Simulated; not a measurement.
# Timings for C12H30NO3SiTa: r²SCAN and PBE0

C12H30NO3SiTa (SMILES CC(C)[O][Ta](=[N][Si](C)(C)C)([O]C(C)C)[O]C(C)C) has 48 atoms, and is taken here as neutral and with spin multiplicity 3, which need not be its ground state. A run at the PBE0/def2-SVP level (424 basis functions) finished in 3.4 min, on 8 threads of an Intel Xeon Platinum 8375C (Ice Lake). Every run below took under five minutes.

Neighbour distances include: Ta–O 1.92 Å, Ta–N 1.81 Å, Si–N 1.75 Å, Si–C 1.89 Å. Single point, run with an electronic-structure code. Settings: def2-SVP (424 functions); unrestricted; core potential. PBE0 took 3.4 min on 8 threads of an Intel Xeon Platinum 8375C (Ice Lake). Result: energy −1100.71387 hartree.

Another geometry was used too. Neighbour distances include: Ta–O 1.89 Å, Ta–N 1.83 Å, Si–N 1.71 Å, Si–C 1.92 Å. Single point, run with an electronic-structure code. Settings: def2-SVP (424 functions); unrestricted; no search from other starts; core potential. r²SCAN-D4 took 68 s on 8 threads of an AMD EPYC 7R43 (Zen 3). Result: energy −1101.31429 hartree.

The PBE0 run was launched with `dft run input.yaml --threads 8 --pin off --max-ram 20880MiB --events-out events.jsonl --progress --plain --runs-dir runs`.

Times are wall-clock times, each measured once on a shared host, where other jobs can slow it. The times of the program are those of a development build of December 2026. Unless noted, its times include a search for a lower state from other starts. The results hold for the settings shown, and need not be converged.
